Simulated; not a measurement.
# What PBE and CCSD(T) cost for C4H11OSb

C4H11OSb has 17 atoms, and is taken here as neutral and with spin multiplicity 1. A run at the CCSD(T)/def2-SVP level (151 basis functions) needed 36 s, on 4 threads of an Intel Xeon Platinum 8259CL (Cascade Lake), building on an earlier run.

Neighbour distances include: Sb–O 2.04 Å, C–Sb 2.18 to 2.19 Å, C–O 1.42 Å, C–C 1.52 Å. Single points, run with an electronic-structure code. Settings: no search from other starts; core potential; started from an earlier run. Each one ran with 4 threads of an Intel Xeon Platinum 8259CL (Cascade Lake).

| Method | Basis | Energy (hartree) | Correlation energy (hartree) | HOMO–LUMO gap (eV) | Dipole (D) | Wall time | Notes |
| --- | --- | --- | --- | --- | --- | --- | --- |
| LDA | def2-TZVP (271 functions) | −472.19041 | – | 4.01 | – | 1.9 s |  |
| PBE-D4 | def2-TZVP (271 functions) | −474.32046 | – | 4.12 | 1.16 | 3.8 s | also forces |
| B97M-V | def2-TZVP (271 functions) | −474.59580 | – | 4.60 | – | 12 s |  |
| r²SCAN-D4 | def2-TZVP (271 functions) | −474.57763 | – | 4.62 | – | 5.0 s |  |
| CAM-B3LYP-D4 | def2-TZVP (271 functions) | −474.49725 | – | 8.26 | – | 6.0 s |  |
| PBE0-D4 | def2-TZVP (271 functions) | −474.35391 | – | 6.06 | – | 7.0 s |  |
| MP2 | def2-TZVP (271 functions) | −473.35769 | −1.27667 | – | – | 6.0 s | 9 frozen orbitals |
| CCSD(T) | def2-SVP (151 functions) | −472.79567 | −0.99290 | – | – | 36 s | 9 frozen orbitals |

No ratio to PBE-D4/def2-TZVP is drawn for the higher levels, since the runs differ in settings.

The CCSD(T)/def2-SVP run was launched with `dft run in.yaml --threads 4 --pin off --events-out ev --progress --plain --max-ram 4787MiB`.

Times are wall-clock times, each measured once on a shared host, where other jobs can slow it. The program was a development build of December 2026, and later builds may differ in speed. Results belong to these settings; their convergence is not shown here.
